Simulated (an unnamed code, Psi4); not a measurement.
# What SVWN5 and MP2 cost for C4H8OS

C4H8OS (SMILES CCSC(C)=O) has 14 atoms, and is taken here as neutral and with spin multiplicity 3, which need not be its ground state. A run at the MP2/6-31G* level (104 basis functions) took 63 s in Psi4, on 1 thread of an AMD EPYC 7R43 (Zen 3).

Neighbour distances: C–S 1.77 to 1.80 Å, C–O 1.20 Å, C–C 1.50 to 1.52 Å, C–H 1.09 Å. Single points, run with Psi4 1.11. Settings: 6-31G* (104 functions); unrestricted. Hardware for each run: 1 thread of an AMD EPYC 7R43 (Zen 3).

| Method | Energy (hartree) | Correlation energy (hartree) | Dipole (D) | Wall time | Notes |
| --- | --- | --- | --- | --- | --- |
| SVWN5 | −627.08852 | – | 1.46 | 95 s | also forces |
| HF | −628.37570 | – | 0.35 | 50 s |  |
| MP2 | −629.13247 | −0.75676 | – | 63 s | 10 frozen orbitals |

No ratio to SVWN5 is drawn for MP2, since the runs differ in settings.

The geometry is the same as above. Single point, computed with the unnamed code. Settings: 6-31G* (110 functions); unrestricted B3LYP. Result: energy −630.50689 hartree.

The MP2 run was launched with `python run.py`.

Times are wall-clock times, each measured once on a host shared with other jobs, which makes it rough. Results belong to these settings; their convergence is not shown here.
